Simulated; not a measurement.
# What PBE and PBE0 cost for C2MgN2

C2MgN2 has 5 atoms, and is taken here with a charge of −1 and with spin multiplicity 2. A run at the PBE0-D4/def2-TZVPD level (183 basis functions) took 38 s, on 4 threads of an AMD EPYC 7B13 (Zen 3), building on an earlier run. Every run below took under a minute.

Neighbour distances: Mg–C 2.03 Å, C–N 1.16 Å. Single points, computed with an electronic-structure code. Settings: def2-TZVPD (183 functions); unrestricted; no search from other starts; started from an earlier run. Each run used 4 threads of an AMD EPYC 7B13 (Zen 3).
- PBE-D4: 6.0 s; energy −385.54440 hartree
- r²SCAN-D4: 49 s; energy −385.75424 hartree
- PBE0-D4: 38 s; energy −385.55421 hartree

No ratio to PBE-D4 is drawn for r²SCAN-D4 or PBE0-D4, because of a start from an earlier run. The highest filled level lies above zero in at least one run, where the extra charge is then held only by the finite basis.

The PBE0-D4 run was launched with `dft run in.yaml --threads 4 --pin off --events-out ev --progress --plain --max-ram 3916MiB`.

Times are wall-clock times, each measured once on a host shared with other jobs, which makes it rough. The program was a development build of December 2026, and later builds may differ in speed. Results belong to these settings; their convergence is not shown here.
